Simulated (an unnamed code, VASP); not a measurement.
# RuCd2: results and run times by method

The system is a crystal of composition RuCd2. A relaxation of cell and atoms at the r²SCAN level (3 atoms, 6×6×6 k mesh) finished in 3.5 min in VASP, with 1 MPI rank on an Intel Xeon 6975P-C (Granite Rapids).

Starting cell: 3 atoms, space group P6/mmm, edges of 4.670, 4.670 and 2.766 Å, angles of 90°, 90° and 120°, 17.42 Å³ per atom. Relaxation of cell and atoms, computed with VASP 6.6.1. Settings: plane waves to 600 eV with PAW (Cd, Ru_pv); a 6×6×6 k mesh; no spin polarisation. r²SCAN took 3.5 min with 1 MPI rank on an Intel Xeon 6975P-C (Granite Rapids). Result: relaxed volume 17.58 Å³/atom, no gap.

The time of r²SCAN includes a first step with PBE, which took 13 s.

Starting cell: 3 atoms, space group P6/mmm, edges of 4.518, 4.518 and 3.178 Å, angles of 90°, 90° and 120°, 18.72 Å³ per atom. Relaxation of cell and atoms, run with the unnamed code. Settings: plane waves to 420 eV with PAW; a 12×12×14 k mesh; no spin polarisation. PBE result: relaxed volume 18.00 Å³/atom, no gap.

Each step of the r²SCAN run was launched with `mpirun -np 1 vasp_std > vasp.out`.

Each time is the wall time of a single run on a host shared with other jobs, which makes it rough. The unnamed code was a development build of December 2026. The results hold for the settings shown, and need not be converged.
